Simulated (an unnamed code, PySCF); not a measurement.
# Timings for C6H7BO2: CCSD(T) and more

C6H7BO2 (SMILES OB(O)C=C1C=CC=C1) has 16 atoms, and is taken here as neutral and with spin multiplicity 1. A run at the CCSD(T)/def2-SVP level (161 basis functions) took 32 s in the unnamed code, on 2 threads of an Intel Xeon 6975P-C (Granite Rapids).

Neighbour distances include: B–O 1.35 to 1.37 Å, C–C 1.34 to 1.46 Å, B–C 1.58 Å, O–H 0.96 Å. TDDFT calculations with polarisability, run with PySCF 2.14.0 (with in-house routines). Settings: density fitting. Each one ran with 1 thread of an Intel Xeon 6975P-C (Granite Rapids).

| Method | Basis | Lowest singlet excitation (eV) | HOMO–LUMO gap (eV) | Notes |
| --- | --- | --- | --- | --- |
| revPBE | 6-311G** (204 functions) | 2.58 | 2.23 | 6 singlets |
| PBE0 | def2-SVPD (242 functions) | 2.88 | 4.03 | 6 singlets and 2 triplets |

Another geometry was used too. Neighbour distances include: B–O 1.37 Å, C–C 1.36 to 1.48 Å, B–C 1.56 Å, O–H 0.96 Å. Single points, computed with the unnamed code. Each run used 2 threads of an Intel Xeon 6975P-C (Granite Rapids).

| Method | Basis | Energy (hartree) | Correlation energy (hartree) | Wall time | Notes |
| --- | --- | --- | --- | --- | --- |
| MP2 | def2-TZVPP (377 functions) | −407.43332 | −1.51045 | 14 s | 9 frozen orbitals |
| CCSD(T) | def2-SVP (161 functions) | −406.78732 | −1.32834 | 32 s | 9 frozen orbitals |

No ratio is drawn from the two times, since the runs differ in settings.

Another geometry was used too. Neighbour distances include: B–O 1.36 Å, C–C 1.34 to 1.46 Å, B–C 1.57 Å, O–H 0.96 Å. Single point, run with the unnamed code. Settings: def2-SVP (161 functions); no search from other starts. r²SCAN-D4 took 1.9 s on 2 threads of an Intel Xeon 6975P-C (Granite Rapids). Result: energy −407.68227 hartree, HOMO–LUMO gap 2.47 eV.

The CCSD(T)/def2-SVP run was launched with `dft run input.yaml --threads 2 --pin off --max-ram 5220MiB --events-out events.jsonl --progress --plain --runs-dir runs`.

Each time is the wall time of a single run on a host shared with other jobs, which makes it rough. The unnamed code was a development build of December 2026, and later builds may differ in speed. Unless noted, its times include a search for a lower state from other starts. The results hold for the settings shown, and need not be converged.
